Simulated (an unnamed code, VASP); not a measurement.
# MoS2 at 2 levels of theory: results, times and hardware

The system is a crystal of composition MoS2. A relaxation of cell and atoms at the r²SCAN+rVV10 level (6 atoms, 4×4×8 k mesh) finished in 53 min in VASP, with 1 MPI rank on an Intel Xeon.

Starting cell: 6 atoms, space group Pnnm, edges of 5.166, 5.948 and 3.101 Å, angles of 90°, 15.88 Å³ per atom. Relaxation of cell and atoms, run with VASP 6.6.1. Settings: plane waves to 600 eV with PAW (Mo_sv, S); a 4×4×8 k mesh; no spin polarisation. r²SCAN+rVV10 took 53 min with 1 MPI rank on an Intel Xeon. Result: relaxed volume 16.46 Å³/atom, no gap.

The time of r²SCAN+rVV10 includes a first step with PBE, which took 94 s.

Starting cell: 12 atoms, space group P1, edges of 5.198, 5.937 and 6.268 Å, angles of 89.1°, 88.9° and 89°, 16.11 Å³ per atom. Relaxation of cell and atoms, computed with the unnamed code. Further output: fields on a grid. Settings: plane waves to 420 eV with PAW; a 4×4×4 k mesh; no spin polarisation; PBEsol on one NVIDIA H100 GPU and 2 threads of an AMD EPYC 7R13 (Zen 3). Result: relaxed volume 15.90 Å³/atom, no gap.

Each step of the r²SCAN+rVV10 run was launched with `mpirun -np 1 vasp_std > vasp.out`.

Times are wall-clock times, each measured once on a shared host, where other jobs can slow it. The unnamed code was a development build of December 2026. The results hold for the settings shown, and need not be converged.
